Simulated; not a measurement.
# How long does PBE0 take for C4H12Al4Te4?

C4H12Al4Te4 has 24 atoms, and is taken here as neutral and with spin multiplicity 3, which need not be its ground state. A run at the PBE0-D4/def2-SVP level (292 basis functions) needed 2.5 min, on 4 threads of an Arm Neoverse V2. Every run below took under ten minutes.

Neighbour distances: Al–Te 2.70 Å, Al–C 1.96 Å, C–H 1.11 Å. Single points, run with an electronic-structure code. Settings: def2-SVP (292 functions); unrestricted; no search from other starts; core potential. Hardware for each run: 4 threads of an Arm Neoverse V2.
- PBE-D4 (started from an earlier run): 82 s; energy −2200.58062 hartree
- r²SCAN-D4 (started from an earlier run): 6.5 min; energy −2201.56990 hartree
- PBE0-D4: 2.5 min; energy −2200.77634 hartree

No ratio to PBE-D4 is drawn for r²SCAN-D4 or PBE0-D4, because of different settings or a start from an earlier run.

The PBE0-D4 run was launched with `dft run in.yaml --threads 4 --pin off --events-out ev --progress --plain --max-ram 6963MiB`.

Times are wall-clock times, each measured once on a shared host, where other jobs can slow it. The times of the program are those of a development build of December 2026. The results hold for the settings shown, and need not be converged.
